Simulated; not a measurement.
C10H20MnN2O4 at 7 levels of theory: results, times and hardware

C10H20MnN2O4 has 37 atoms, and is taken here with a charge of +2 and with spin multiplicity 4, which need not be its ground state. A run at the RPA@PBE/def2-SVP level (355 basis functions) took 10 s, on one NVIDIA H100 GPU and 2 threads of an AMD EPYC 7R13 (Zen 3), building on an earlier run. Every run below took under a minute.

Neighbour distances include: Mn–O 1.85 to 1.87 Å, Mn–N 2.07 Å, C–O 1.30 Å, C–C 1.40 to 1.49 Å. Single points, run with an electronic-structure code. Settings: unrestricted; no search from other starts. Each run used one NVIDIA H100 GPU and 2 threads of an AMD EPYC 7R13 (Zen 3).

Method     Basis                      Energy (hartree)  Correlation energy (hartree)  Wall time  Notes
PBE-D4     def2-SVP (355 functions)   −1952.26157       –                             9.5 s      started from an earlier run
r²SCAN-D4  def2-TZVP (661 functions)  −1954.03407       –                             13 s       density fitting; started from an earlier run
HF         STO-3G (118 functions)     −1926.14041       –                             7.5 s
PBE0-D4    def2-SVP (355 functions)   −1952.27808       –                             7.0 s      started from an earlier run
PBE-QIDH   def2-TZVP (661 functions)  −1952.97528       –                             13 s       21 frozen orbitals; density fitting; started from an earlier run
MP2        def2-SVP (355 functions)   −1949.97593       −2.67821                      13 s       21 frozen orbitals; started from an earlier run
RPA@PBE    def2-SVP (355 functions)   −1951.44965       −4.48566                      10 s       21 frozen orbitals; started from an earlier run

No ratio to PBE-D4/def2-SVP is drawn for the higher levels, because of different settings or a start from an earlier run. ⟨S²⟩ of the unrestricted determinant reaches 5.37, against 3.75 for a pure spin state. A busy host probably lengthened the run of HF/STO-3G.

The RPA@PBE/def2-SVP run was launched with:
    dft run in.yaml --threads 2 --pin off --events-out ev --progress --plain --max-ram 32768MiB --backend cuda --devices 0, --max-vram 18GiB

Times are wall-clock times, each measured once on a host shared with other jobs, which makes it rough. Other jobs may have used the GPU too. The program was a development build of December 2026, and later builds may differ in speed. Results belong to these settings; their convergence is not shown here.
